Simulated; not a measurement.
# How long does HSE06 take for Ga46SnO72?

The system is a supercell of composition Ga46SnO72. A run at the HSE06 level (119 atoms, 1×1×1 shifted k mesh) took 2.0 min, on one NVIDIA GB200 GPU and 8 threads of an Arm Neoverse V2. Every run below took under five minutes.

Cell: 119 atoms, edges of 12.277, 9.142 and 11.621 Å, angles of 90°, 103.7° and 90°, 10.65 Å³ per atom. Single points with forces, populations and analysis of states, computed with an electronic-structure code. Settings: a 1×1×1 shifted k mesh; spin-polarised; symmetry off.
- LDA (plane waves to 420 eV with PAW): 15 s on one NVIDIA H100 GPU and 4 threads of an AMD EPYC 7R13 (Zen 3); gap 0.07 eV, largest force 0.370 eV/Å, net moment 2.00 μB
- PBE (plane waves to 420 eV with PAW): 12 s on one NVIDIA H100 GPU and 4 threads of an AMD EPYC 7R13 (Zen 3); gap 0.10 eV, largest force 0.301 eV/Å, net moment 2.00 μB
- r²SCAN (plane waves to 500 eV with PAW): 23 s on one NVIDIA H100 GPU and 4 threads of an AMD EPYC 7R13 (Zen 3); gap 0.27 eV, largest force 0.743 eV/Å, net moment 2.00 μB
- HSE06 (plane waves to 420 eV with PAW): 2.0 min on one NVIDIA GB200 GPU and 8 threads of an Arm Neoverse V2; gap 1.36 eV, largest force 1.328 eV/Å, net moment 2.00 μB
- PBE0 (plane waves to 420 eV with PAW): 4.2 min on one NVIDIA H100 GPU and 4 threads of an AMD EPYC 7R13 (Zen 3); gap 2.14 eV, largest force 1.356 eV/Å, net moment 2.00 μB

No ratio to PBE is drawn for r²SCAN, HSE06 or PBE0, because of different hardware or settings or searches for a lower state. The gap is 1.26 eV wider with HSE06 than with PBE.

The HSE06 run was launched with `dft run in.yaml --threads 8 --pin off --max-ram 118750MiB --runs-dir r --events-out ev --progress --plain --backend cuda --devices 0, --max-vram 170GiB`.

Times are wall-clock times, each measured once on a shared host, where other jobs can slow it. Other jobs may have used the GPU too. The program was a development build of December 2026, and later builds may differ in speed. With spin, its times can include a search for a lower state. Gaps lie between the cell's highest filled and lowest empty level on the k mesh. Results belong to these settings; their convergence is not shown here.
